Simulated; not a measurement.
# How long does HSE06 take for Hf2Pd2Se2O3Br2?

The system is a crystal of composition Hf2Pd2Se2O3Br2. A run at the HSE06 level (11 atoms, 6×6×2 k mesh) needed 26 min, on 5 threads of an AMD EPYC 9R45 (Zen 5).

Cell: 11 atoms, space group Cm, edges of 7.865, 7.865 and 13.208 Å, angles of 107.2°, 107.2° and 25.1°, 30.04 Å³ per atom. Single points with forces and stress, run with an electronic-structure code. Settings: no spin polarisation.

| Method | Basis | k mesh | Gap (eV) | Pressure (GPa) | Largest force (eV/Å) | Wall time | Hardware | Notes |
| --- | --- | --- | --- | --- | --- | --- | --- | --- |
| PBE | PAW, 420 eV | 6×6×2 | 0.66 | 0.0 | 0.129 | 6.7 s | 5 threads, AMD EPYC 9R45 (Zen 5) |  |
| r²SCAN | PAW, 500 eV | 8×8×2 | 0.99 | −1.5 | 0.520 | 38 s | 3 threads, AMD EPYC 9R45 (Zen 5) |  |
| HSE06 | PAW, 420 eV | 6×6×2 | 1.47 | −1.7 | 0.603 | 26 min | 5 threads, AMD EPYC 9R45 (Zen 5) | also bands on a path, DOS, populations and fields on a grid |

No ratio to PBE is drawn for r²SCAN or HSE06, since the runs differ in hardware or settings. The gap is 0.81 eV wider with HSE06 than with PBE.

The HSE06 run was launched with `dft run input.yaml --threads 5 --pin off --max-ram 17920MiB --backend cpu --events-out ev --progress --plain --runs-dir out`.

Times are wall-clock times, each measured once on a shared host, where other jobs can slow it. The times of the program are those of a development build of December 2026. Gaps are read on the k mesh, which can miss the band edges. The results hold for the settings shown, and need not be converged.
